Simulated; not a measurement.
# The cost of calculations on C4H5GeN

C4H5GeN (SMILES N#CCC#[C][GeH3]) has 11 atoms, and is taken here as neutral and with spin multiplicity 1. A run at the CCSD(T)/def2-SVP level (127 basis functions) took 33 s, on 2 threads of an Arm Neoverse V2.

Neighbour distances include: Ge–C 1.90 Å, C–N 1.16 Å, C–C 1.22 to 1.46 Å, Ge–H 1.53 to 1.54 Å. Single points, computed with an electronic-structure code. Each run used 2 threads of an Arm Neoverse V2.

| Method | Basis | Energy (hartree) | Correlation energy (hartree) | HOMO–LUMO gap (eV) | Dipole (D) | Wall time | Notes |
| --- | --- | --- | --- | --- | --- | --- | --- |
| PBE0 | def2-SVPD (178 functions) | −2286.16971 | – | 7.89 | 3.73 | 8.1 s | also forces |
| MP2 | def2-TZVPP (273 functions) | −2285.26285 | −1.05883 | – | – | 11 s | 14 frozen orbitals |
| CCSD(T) | def2-SVP (127 functions) | −2284.66463 | −0.96179 | – | – | 33 s | 14 frozen orbitals |

No ratio to PBE0/def2-SVPD is drawn for MP2/def2-TZVPP or CCSD(T)/def2-SVP, since the runs differ in settings.

Another geometry was used too. Neighbour distances include: Ge–C 1.89 Å, C–N 1.14 Å, C–C 1.20 to 1.45 Å, Ge–H 1.49 Å. Single point, computed with an electronic-structure code. Settings: def2-SVP (127 functions); no search from other starts. r²SCAN-D4 took 2.9 s on 2 threads of an Arm Neoverse V2. Result: energy −2286.53895 hartree, HOMO–LUMO gap 6.40 eV.

The CCSD(T)/def2-SVP run was launched with `dft run input.yaml --threads 2 --pin off --max-ram 5220MiB --events-out events.jsonl --progress --plain --runs-dir runs`.

Times are wall-clock times, each measured once on a shared host, where other jobs can slow it. The times of the program are those of a development build of December 2026. Unless noted, its times include a search for a lower state from other starts. Results belong to these settings; their convergence is not shown here.
